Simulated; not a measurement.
# The cost of calculations on CH2F3Te

CH2F3Te (SMILES FC(F)(F)[TeH2+]) has 7 atoms, and is taken here with a charge of +1 and with spin multiplicity 3, which need not be its ground state. A run at the PBE0/def2-TZVPD level (234 basis functions) finished in 22 s, on 1 thread of an Intel Xeon Platinum 8259CL (Cascade Lake).

Neighbour distances: C–Te 2.28 Å, C–F 1.30 Å, Te–H 1.67 Å. Single point, run with an electronic-structure code. Settings: def2-TZVPD (234 functions); unrestricted; core potential. PBE0 took 22 s on 1 thread of an Intel Xeon Platinum 8259CL (Cascade Lake). Result: energy −606.20312 hartree.

Another geometry was used too. Neighbour distances: C–Te 2.29 Å, C–F 1.30 to 1.31 Å, Te–H 1.64 Å. Single point, run with an electronic-structure code. Settings: def2-SVP (92 functions); unrestricted; no search from other starts; core potential. r²SCAN-D4 took 5.1 s on 1 thread of an Intel Xeon Platinum 8259CL (Cascade Lake). Result: energy −606.05536 hartree.

The PBE0/def2-TZVPD run was launched with `dft run input.yaml --threads 1 --pin off --max-ram 2610MiB --events-out events.jsonl --progress --plain --runs-dir runs`.

Each time is the wall time of a single run on a host shared with other jobs, which makes it rough. The times of the program are those of a development build of December 2026. Unless noted, its times include a search for a lower state from other starts. The results hold for the settings shown, and need not be converged.
